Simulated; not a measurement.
# FePSe3: results and run times by method

The system is a crystal of composition FePSe3. A run at the r²SCAN level (10 atoms, 4×4×4 k mesh) needed 20 s, on 4 threads of an Intel Xeon 6975P-C (Granite Rapids). Every run below took under five minutes.

Cell: 10 atoms, space group R3, edges of 7.526 Å, angles of 49.2°, 22.43 Å³ per atom. Single points with forces and stress, run with an electronic-structure code.

| Method | Basis | k mesh | Gap (eV) | Pressure (GPa) | Largest force (eV/Å) | Net moment (μB) | Wall time | Hardware | Notes |
| --- | --- | --- | --- | --- | --- | --- | --- | --- | --- |
| PBE | PAW, 420 eV | 5×5×5 | none | 0.7 | 1.000 | 7.67 | 79 s | 4 threads, Arm Neoverse V2 | spin-polarised |
| r²SCAN | PAW (an earlier set), 500 eV | 4×4×4 | 0.92 | −5.5 | 1.726 | – | 20 s | 4 threads, Intel Xeon 6975P-C (Granite Rapids) | no spin polarisation; also fields on a grid |

No ratio is drawn from the two times, since the runs differ in hardware and settings. The forces show that the atoms are well away from equilibrium.

The r²SCAN run was launched with `dft run input.yaml --threads 4 --pin off --max-ram 10240MiB --backend cpu --events-out ev --progress --plain --runs-dir out`.

Each time is the wall time of a single run on a host shared with other jobs, which makes it rough. The program was a development build of December 2026, and later builds may differ in speed. With spin, its times can include a search for a lower state. Gaps are read on the k mesh, which can miss the band edges. Results belong to these settings; their convergence is not shown here.
